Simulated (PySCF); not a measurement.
What PBE and B3LYP cost for C4H9B

C4H9B (SMILES C=CBCC) has 14 atoms, and is taken here as neutral and with spin multiplicity 1. An NMR calculation at the B3LYP/pcSseg-1 level (130 basis functions) finished in 8.2 s in PySCF, on 1 thread of an Arm Neoverse V1. Every run below took under a minute.

Neighbour distances: C–C 1.34 to 1.52 Å, B–C 1.55 to 1.57 Å, C–H 1.10 to 1.11 Å, B–H 1.22 Å. NMR calculations, computed with PySCF 2.14.0 (with in-house routines). Settings: pcSseg-1 (130 functions); density fitting. Each run used 1 thread of an Arm Neoverse V1.

Method  Mean C shielding (ppm)  Mean H shielding (ppm)  HOMO–LUMO gap (eV)  Wall time
KT2     100.0                   27.52                   4.50                14 s
PBE     91.5                    27.40                   4.44                14 s
B3LYP   90.9                    27.70                   6.12                8.2 s

At the same numerical settings on the same kind of machine, B3LYP took about 0.60 times as long as PBE. A ratio under one can come from fewer iterations or a quieter host.

Each time is the wall time of a single run on a shared host, where other jobs can slow it. Results belong to these settings; their convergence is not shown here.
